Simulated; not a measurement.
# What HF and r²SCAN cost for GeSbNHCl

GeSbNHCl (SMILES [Cl][Sb]1[N]=[GeH]1) has 5 atoms, and is taken here as neutral and with spin multiplicity 1. A run at the r²SCAN-D4/def2-SVP level (95 basis functions) took 3.9 s, on 1 thread of an AMD EPYC 7R43 (Zen 3). Every run below took under ten seconds.

Neighbour distances include: Ge–Sb 3.13 Å, Sb–Cl 2.49 Å, Sb–N 1.82 Å, Ge–N 1.86 Å. Single points, computed with an electronic-structure code. Each one ran with 1 thread of an AMD EPYC 7R43 (Zen 3).

| Method | Basis | Energy (hartree) | HOMO–LUMO gap (eV) | Wall time | Notes |
| --- | --- | --- | --- | --- | --- |
| r²SCAN-D4 | def2-SVP (95 functions) | −2832.37261 | 2.17 | 3.9 s | no search from other starts; core potential |
| HF | STO-3G (60 functions) | −8811.99490 | – | 2.0 s |  |

No cost ratio is given, since the runs differ in settings.

The r²SCAN-D4/def2-SVP run was launched with `dft run input.yaml --threads 1 --pin off --max-ram 2610MiB --events-out events.jsonl --progress --plain --runs-dir runs`.

Times are wall-clock times, each measured once on a host shared with other jobs, which makes it rough. The times of the program are those of a development build of December 2026. Unless noted, its times include a search for a lower state from other starts. The results hold for the settings shown, and need not be converged.
